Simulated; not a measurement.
# C2H6AlFOSi at 11 levels of theory: results, times and hardware

C2H6AlFOSi (SMILES CO[SiH]1[CH2][Al]1[F]) has 12 atoms, and is taken here as neutral and with spin multiplicity 1. A run at the CCSD(T)/def2-TZVPP level (292 basis functions) took 7.7 min, on 4 threads of an Arm Neoverse V1. Every run below took under ten minutes.

Neighbour distances include: Al–Si 2.32 Å, Si–O 1.64 Å, Al–F 1.65 Å, Si–C 1.89 Å. Single points, computed with an electronic-structure code. Each run used 4 threads of an Arm Neoverse V1.

| Method | Basis | Energy (hartree) | Correlation energy (hartree) | HOMO–LUMO gap (eV) | Dipole (D) | Wall time | Notes |
| --- | --- | --- | --- | --- | --- | --- | --- |
| BLYP-D4 | def2-TZVPP (292 functions) | −786.95943 | – | 3.06 | – | 3.6 s |  |
| revPBE-D4 | def2-TZVPP (292 functions) | −786.82704 | – | 3.07 | – | 3.7 s |  |
| B97M-V | def2-TZVPP (292 functions) | −786.81370 | – | 3.37 | – | 16 s |  |
| r²SCAN-D4 | def2-TZVPP (292 functions) | −786.82440 | – | 3.42 | 1.80 | 8.6 s | also forces |
| HSE06-D4 | def2-TZVPP (292 functions) | −786.47295 | – | 4.05 | – | 6.0 s |  |
| PBE0-D4 | def2-TZVPP (292 functions) | −786.49814 | – | 4.82 | – | 6.0 s |  |
| ωB97X-V | def2-TZVPP (292 functions) | −786.82958 | – | 8.95 | – | 14 s |  |
| B2PLYP | def2-TZVPP (292 functions) | −786.58926 | – | – | – | 11 s | 14 frozen orbitals |
| MP2 | def2-QZVPP (548 functions) | −785.69367 | −1.10093 | – | – | 42 s | 14 frozen orbitals |
| RPA@PBE | def2-TZVPP (292 functions) | −786.14306 | −1.65615 | – | – | 11 s | 14 frozen orbitals |
| CCSD(T) | def2-TZVPP (292 functions) | −785.66504 | −1.10062 | – | – | 7.7 min | 14 frozen orbitals |

With matching settings and hardware, B2PLYP/def2-TZVPP took about 2.9 times as long as BLYP-D4/def2-TZVPP, RPA@PBE/def2-TZVPP about 3.1 times and CCSD(T)/def2-TZVPP about 130 times. No ratio to BLYP-D4/def2-TZVPP is drawn for r²SCAN-D4/def2-TZVPP or MP2/def2-QZVPP, since the runs differ in settings.

The CCSD(T)/def2-TZVPP run was launched with `dft run in.yaml --threads 4 --pin off --events-out ev --progress --plain --max-ram 10444MiB`.

Each time is the wall time of a single run on a shared host, where other jobs can slow it. The times of the program are those of a development build of December 2026. Unless noted, its times include a search for a lower state from other starts. The results hold for the settings shown, and need not be converged.
